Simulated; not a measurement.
# What PBE and CCSD(T) cost for TiSiH8O4

TiSiH8O4 has 14 atoms, and is taken here as neutral and with spin multiplicity 1. A run at the CCSD(T)/def2-TZVPP level (342 basis functions) finished in 8.0 s, on one NVIDIA H100 GPU and 4 threads of an AMD EPYC 7R13 (Zen 3).

Neighbour distances include: Ti–Si 3.06 Å, Ti–O 1.79 to 1.97 Å, Si–O 1.86 Å, Ti–H 2.02 Å. The geometry comes from a search for a transition state. Single points, computed with an electronic-structure code.

| Method | Basis | Energy (hartree) | Correlation energy (hartree) | HOMO–LUMO gap (eV) | Wall time | Hardware | Notes |
| --- | --- | --- | --- | --- | --- | --- | --- |
| LDA | def2-TZVPP (342 functions) | −1439.63679 | – | – | 2.6 s | 1 × NVIDIA H100 + 4 threads, AMD EPYC 7R13 (Zen 3) |  |
| PBE-D4 | def2-TZVPP (342 functions) | −1444.33167 | – | – | 2.5 s | 1 × NVIDIA H100 + 4 threads, AMD EPYC 7R13 (Zen 3) |  |
| B97M-V | def2-TZVPP (342 functions) | −1444.63044 | – | – | 3.3 s | 1 × NVIDIA H100 + 4 threads, AMD EPYC 7R13 (Zen 3) |  |
| r²SCAN-D4 | def2-TZVPP (342 functions) | −1444.81671 | – | – | 2.4 s | 1 × NVIDIA H100 + 4 threads, AMD EPYC 7R13 (Zen 3) |  |
| HF | STO-3G (55 functions) | −1425.67137 | – | – | 0.40 s | 4 threads, AMD EPYC 7R13 (Zen 3) |  |
| B3LYP-D4 | def2-TZVPP (342 functions) | −1445.06821 | – | – | 3.2 s | 1 × NVIDIA H100 + 4 threads, AMD EPYC 7R13 (Zen 3) |  |
| PBE0-D4 | def2-TZVPP (342 functions) | −1444.35600 | – | 5.08 | 3.0 s | 1 × NVIDIA H100 + 4 threads, AMD EPYC 7R13 (Zen 3) |  |
| ωB97M-V | def2-TZVPP (342 functions) | −1444.80931 | – | – | 3.3 s | 1 × NVIDIA H100 + 4 threads, AMD EPYC 7R13 (Zen 3) |  |
| PBE-QIDH | def2-TZVPP (342 functions) | −1444.10932 | – | – | 3.4 s | 1 × NVIDIA H100 + 4 threads, AMD EPYC 7R13 (Zen 3) | 14 frozen orbitals |
| MP2 | def2-QZVPP (631 functions) | −1443.48766 | −1.69434 | – | 4.0 s | 1 × NVIDIA H100 + 4 threads, AMD EPYC 7R13 (Zen 3) | 14 frozen orbitals |
| RPA@PBE | def2-TZVPP (342 functions) | −1444.08664 | −2.47866 | – | 4.0 s | 1 × NVIDIA H100 + 4 threads, AMD EPYC 7R13 (Zen 3) | 14 frozen orbitals |
| CCSD(T) | def2-TZVPP (342 functions) | −1443.42075 | −1.66618 | – | 8.0 s | 1 × NVIDIA H100 + 4 threads, AMD EPYC 7R13 (Zen 3) | 14 frozen orbitals |

No ratio to PBE-D4/def2-TZVPP is drawn for the higher levels, because of different settings or a GPU on a shared host.

The CCSD(T)/def2-TZVPP run was launched with `dft run in.yaml --threads 4 --pin off --events-out ev --progress --plain --max-ram 46080MiB --backend cuda --devices 0, --max-vram 37GiB`.

Times are wall-clock times, each measured once on a shared host, where other jobs can slow it. Other jobs may have used the GPU too. The times of the program are those of a development build of December 2026. Unless noted, its times include a search for a lower state from other starts. Results belong to these settings; their convergence is not shown here.
